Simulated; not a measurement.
# Timings for C5H9N2O: r²SCAN, CCSD(T) and more

C5H9N2O (SMILES Cc1[nH+]ccn1CO) has 17 atoms, and is taken here with a charge of +1 and with spin multiplicity 1. A run at the CCSD(T)/def2-SVP level (157 basis functions) finished in 46 s, on 4 threads of an Arm Neoverse V2. Every run below took under a minute.

Neighbour distances include: C–O 1.38 Å, C–N 1.34 to 1.49 Å, C–C 1.36 to 1.48 Å, O–H 0.97 Å. Single points, computed with an electronic-structure code. Each one ran with 4 threads of an Arm Neoverse V2.
- MP2 (def2-TZVPP, 374 functions; 8 frozen orbitals): 9.6 s; energy −379.73402 hartree, correlation energy −1.44781 hartree
- CCSD(T) (def2-SVP, 157 functions; 8 frozen orbitals): 46 s; energy −379.13795 hartree, correlation energy −1.27738 hartree

No cost ratio is given, since the runs differ in settings.

Another geometry was used too. Neighbour distances include: C–O 1.37 Å, C–N 1.34 to 1.48 Å, C–C 1.36 to 1.47 Å, O–H 0.97 Å. Single point, run with an electronic-structure code. Settings: def2-SVP (157 functions); no search from other starts. r²SCAN-D4 took 1.9 s on 4 threads of an Arm Neoverse V2. Result: energy −379.96355 hartree.

The CCSD(T)/def2-SVP run was launched with `dft run input.yaml --threads 4 --pin off --max-ram 7830MiB --events-out events.jsonl --progress --plain --runs-dir runs`.

Each time is the wall time of a single run on a host shared with other jobs, which makes it rough. The program was a development build of December 2026, and later builds may differ in speed. Unless noted, its times include a search for a lower state from other starts. Results belong to these settings; their convergence is not shown here.
